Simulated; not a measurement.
# What PBEsol and HSE06 cost for Ga49O71

The system is a supercell of composition Ga49O71. A run at the HSE06 level (120 atoms, 1×1×1 shifted k mesh) needed 1.8 min, on one NVIDIA GB200 GPU and 8 threads of an Arm Neoverse V2.

Cell: 120 atoms, edges of 12.277, 9.142 and 11.621 Å, angles of 90°, 103.7° and 90°, 10.56 Å³ per atom. Single point with forces, populations and analysis of states, run with an electronic-structure code. Settings: plane waves to 420 eV with PAW; a 1×1×1 shifted k mesh; spin-polarised; symmetry off. HSE06 took 1.8 min on one NVIDIA GB200 GPU and 8 threads of an Arm Neoverse V2. Result: gap 1.60 eV, largest force 0.232 eV/Å, net moment 1.00 μB.

Starting cell: 120 atoms, edges of 12.277, 9.142 and 11.621 Å, angles of 90°, 103.7° and 90°, 10.56 Å³ per atom. Its atoms' positions may differ from those above. Relaxation of the atoms, run with an electronic-structure code. Further output: populations. Settings: plane waves to 420 eV with PAW; a 1×1×1 shifted k mesh; spin-polarised; symmetry off. PBEsol took 19 s on one NVIDIA GB200 GPU and 8 threads of an Arm Neoverse V2. Result: gap 0.48 eV, net moment 1.00 μB.

The HSE06 run was launched with `dft run in.yaml --threads 8 --pin off --max-ram 118750MiB --runs-dir r --events-out ev --progress --plain --backend cuda --devices 0, --max-vram 170GiB`.

Times are wall-clock times, each measured once on a shared host, where other jobs can slow it. Other jobs may have used the GPU too. The program was a development build of December 2026, and later builds may differ in speed. With spin, its times can include a search for a lower state. Gaps lie between the cell's highest filled and lowest empty level on the k mesh. The results hold for the settings shown, and need not be converged.
